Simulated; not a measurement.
CFInN at 11 levels of theory: results, times and hardware

CFInN has 4 atoms, and is taken here as neutral and with spin multiplicity 2. A run at the CCSD(T)/def2-SVP level (68 basis functions) finished in 14 s, on 1 thread of an Arm Neoverse V1. Every run below took under a minute.

Neighbour distances: In–F 1.97 Å, In–C 2.18 Å, C–N 1.17 Å. Single points, computed with an electronic-structure code. Settings: def2-SVP (68 functions); unrestricted; core potential. Each run used 1 thread of an Arm Neoverse V1.

Method     Energy (hartree)  Correlation energy (hartree)  Wall time  Notes
PBE        −382.46122        –                             2.2 s
SVWN5      −380.92309        –                             1.2 s
r²SCAN     −382.63428        –                             5.7 s
HF         −380.80910        –                             2.2 s
B3LYP      −382.72354        –                             3.3 s
CAM-B3LYP  −382.56631        –                             3.9 s
ωB97M-V    −382.55709        –                             15 s
B2PLYP     −382.22935        –                             4.2 s      7 frozen orbitals
MP2        −381.33236        −0.52326                      2.2 s      7 frozen orbitals
RPA@PBE    −381.56000        −0.81133                      4.8 s      7 frozen orbitals
CCSD(T)    −381.36383        −0.55473                      14 s       7 frozen orbitals

No ratio to PBE is drawn for the higher levels, because of different settings or searches for a lower state. MP2 gives 94 % of the correlation energy of CCSD(T).

The CCSD(T) run was launched with:
    dft run in.yaml --threads 1 --pin off --max-ram 3480MiB --events-out events.jsonl --progress --plain --runs-dir runs

Each time is the wall time of a single run on a shared host, where other jobs can slow it. The program was a development build of December 2026, and later builds may differ in speed. Unless noted, its times include a search for a lower state from other starts. Results belong to these settings; their convergence is not shown here.
